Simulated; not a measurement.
How long does r²SCAN take for C4H4ClNO?

C4H4ClNO (SMILES On1ccc(Cl)c1) has 11 atoms, and is taken here as neutral and with spin multiplicity 1. A run at the r²SCAN-D4/def2-SVP level (122 basis functions) finished in 4.2 s, on 2 threads of an Intel Xeon at 2.5 GHz (Skylake/Cascade Lake). Every run below took under ten seconds.

Neighbour distances include: C–Cl 1.71 Å, N–O 1.38 Å, C–N 1.35 to 1.36 Å, C–C 1.37 to 1.41 Å. Single points, run with an electronic-structure code. Each one ran with 2 threads of an Intel Xeon at 2.5 GHz (Skylake/Cascade Lake).

Method     Basis                     Energy (hartree)  HOMO–LUMO gap (eV)  Wall time  Notes
r²SCAN-D4  def2-SVP (122 functions)  −744.38841        5.33                4.2 s      no search from other starts
HF         STO-3G (43 functions)     −734.02267        –                   0.74 s

No ratio is drawn from the two times, since the runs differ in settings.

The r²SCAN-D4/def2-SVP run was launched with:
    dft run input.yaml --threads 2 --pin off --max-ram 5220MiB --events-out events.jsonl --progress --plain --runs-dir runs

Each time is the wall time of a single run on a host shared with other jobs, which makes it rough. The program was a development build of December 2026, and later builds may differ in speed. Unless noted, its times include a search for a lower state from other starts. The results hold for the settings shown, and need not be converged.
